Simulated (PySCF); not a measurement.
# C2H9PSSi at 6 levels of theory: results, times and hardware

C2H9PSSi (SMILES CSCP[SiH3]) has 14 atoms, and is taken here as neutral and with spin multiplicity 1. A run at the MP2/6-311G** level (168 basis functions) needed 4.2 min in PySCF, on 1 thread of an Intel Xeon at 2.5 GHz (Skylake/Cascade Lake).

Neighbour distances include: Si–P 2.24 Å, C–S 1.81 to 1.82 Å, C–P 1.86 Å, P–H 1.39 Å. Single points with forces, run with PySCF 2.14.0. Hardware for each run: 1 thread of an Intel Xeon at 2.5 GHz (Skylake/Cascade Lake).
- SVWN5 (6-31G, 75 functions): 66 s; energy −1105.90278 hartree, HOMO–LUMO gap 4.48 eV, dipole 2.45 D
- HF (def2-SVP, 127 functions): 51 s; energy −1107.77552 hartree, HOMO–LUMO gap 12.80 eV, dipole 1.91 D
- B3LYP (6-31G*, 105 functions; Cartesian functions): 2.0 min; energy −1110.65112 hartree, HOMO–LUMO gap 6.12 eV, dipole 1.93 D
- CAM-B3LYP (def2-SVP, 127 functions): 3.9 min; energy −1110.22522 hartree, HOMO–LUMO gap 9.00 eV, dipole 1.69 D
- PBE0 (def2-SVP, 127 functions): 2.7 min; energy −1109.77412 hartree, HOMO–LUMO gap 6.57 eV, dipole 1.78 D
- MP2 (6-311G**, 168 functions; 17 frozen orbitals): 4.2 min; energy −1108.86559 hartree, correlation energy −0.66863 hartree

With matching settings and hardware, PBE0/def2-SVP took about 3.1 times as long as HF/def2-SVP. No ratio to HF/def2-SVP is drawn for B3LYP/6-31G* or MP2/6-311G**, since the runs differ in settings.

The MP2/6-311G** run was launched with `OMP_NUM_THREADS=1 python input.py`.

Times are wall-clock times, each measured once on a host shared with other jobs, which makes it rough. Results belong to these settings; their convergence is not shown here.
